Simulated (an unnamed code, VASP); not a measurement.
# What PBE and HSE06 cost for Al30SiO48

The system is a supercell of composition Al30SiO48 with a charge of −2 per cell. A run at the HSE06 level (79 atoms, 1×1×1 k mesh) needed 12 min in VASP, on one NVIDIA H100 GPU and 4 MPI ranks on an AMD EPYC 7R13 (Zen 3).

Cell: 79 atoms, edges of 10.361 Å, angles of 55.3°, 8.87 Å³ per atom. Single points with forces and stress, run with VASP 6.6.1. Settings: a 1×1×1 k mesh; no spin polarisation.
- PBE (plane waves to 520 eV with PAW (Al, O, Si)): 4.5 min with 1 MPI rank on an Intel Xeon (Emerald Rapids); largest force 0.035 eV/Å
- r²SCAN (plane waves to 580 eV with PAW (Al, O, Si)): 19 min with 1 MPI rank on an Intel Xeon (Emerald Rapids); largest force 0.286 eV/Å
- HSE06 (plane waves to 520 eV with PAW (Al, O, Si); PRECFOCK = Fast): 12 min on one NVIDIA H100 GPU and 4 MPI ranks on an AMD EPYC 7R13 (Zen 3); largest force 0.356 eV/Å

No ratio to PBE is drawn for r²SCAN or HSE06, since the runs differ in hardware or settings. The times of r²SCAN and HSE06 include a first step with PBE, which took 5.7 min and 3.0 min. A busy host probably lengthened the run of HSE06.

The cell is the same as above. Single points with forces, run with the unnamed code. Settings: a 1×1×1 k mesh; no spin polarisation. Each run used 8 threads of an Arm Neoverse V2.
- PBE (plane waves to 420 eV with PAW (an earlier set); started from an earlier run): gap 4.97 eV, largest force 0.007 eV/Å
- r²SCAN (plane waves to 500 eV with PAW (an earlier set)): gap 5.82 eV, largest force 0.270 eV/Å
- HSE06 (plane waves to 420 eV with PAW (an earlier set); started from an earlier run; also populations and analysis of states): gap 6.89 eV, largest force 0.362 eV/Å

No ratio to PBE is drawn for r²SCAN or HSE06, since the runs differ in settings. From PBE to HSE06 the gap goes from 4.97 to 6.89 eV.

Each step of the HSE06 (VASP) run was launched with `mpirun -np 4 vasp_gam > vasp.out`.

Times are wall-clock times, each measured once on a shared host, where other jobs can slow it. Other jobs may have used the GPU too. The unnamed code was a development build of December 2026. Gaps lie between the cell's highest filled and lowest empty level on the k mesh. The 1×1×1 mesh is coarse, and a denser one would cost more. Results belong to these settings; their convergence is not shown here.
